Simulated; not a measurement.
# TiSi2P4: results and run times by method

The system is a slab of composition TiSi2P4. A run at the r²SCAN level (7 atoms, 12×12×1 k mesh) needed 16 s, on 4 threads of an Arm Neoverse V1. Every run below took under a minute.

Cell: 7 atoms, edges of 3.538, 3.538 and 41.610 Å, angles of 90°, 90° and 120°. Single points with forces, stress and bands on a path, run with an electronic-structure code. Settings: a 12×12×1 k mesh; no spin polarisation. Hardware for each run: 4 threads of an Arm Neoverse V1.

| Method | Basis | Gap (eV) | Largest force (eV/Å) | Wall time | Notes |
| --- | --- | --- | --- | --- | --- |
| PBE | PAW, 420 eV | none | 0.243 | 8.0 s |  |
| r²SCAN | PAW, 500 eV | none | 0.003 | 16 s | also fields on a grid |

No cost ratio is given, since the runs differ in settings.

Another structure of this composition, at the start: 7 atoms, edges of 3.537, 3.537 and 41.610 Å, angles of 90°, 90° and 120°. Relaxation of the atoms and part of the cell, run with an electronic-structure code. Settings: plane waves to 500 eV with PAW; a 12×12×1 k mesh; no spin polarisation. r²SCAN took 52 s on 4 threads of an Arm Neoverse V1. Result: no gap.

The r²SCAN (single point) run was launched with `dft run input.yaml --threads 4 --pin off --max-ram 5529MiB --backend cpu --events-out ev --progress --plain --runs-dir out`.

Times are wall-clock times, each measured once on a host shared with other jobs, which makes it rough. The program was a development build of December 2026, and later builds may differ in speed. Results belong to these settings; their convergence is not shown here.
